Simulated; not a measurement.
# The cost of calculations on Ru2CoAl3

The system is a crystal of composition Ru2CoAl3. A run at the r²SCAN level (6 atoms, 12×12×8 k mesh) finished in 96 s, on 1 thread of an AMD EPYC 9R45 (Zen 5).

Cell: 6 atoms, space group P-3m1, edges of 4.185, 4.185 and 5.131 Å, angles of 90°, 90° and 120°, 12.97 Å³ per atom. Single points with forces, stress, bands on a path, DOS, Bader charges, populations and fields on a grid, run with an electronic-structure code. Settings: a 12×12×8 k mesh; no spin polarisation. Each one ran with 1 thread of an AMD EPYC 9R45 (Zen 5).
- PBE (plane waves to 420 eV with PAW): 70 s; no gap, pressure 0.0 GPa, largest force 0.001 eV/Å
- r²SCAN (plane waves to 500 eV with PAW): 96 s; no gap, pressure −4.7 GPa, largest force 0.079 eV/Å

No cost ratio is given, since the runs differ in settings.

The r²SCAN run was launched with `dft run input.yaml --threads 1 --pin off --max-ram 2560MiB --backend cpu --events-out ev --progress --plain --runs-dir out`.

Times are wall-clock times, each measured once on a host shared with other jobs, which makes it rough. The program was a development build of December 2026, and later builds may differ in speed. Results belong to these settings; their convergence is not shown here.
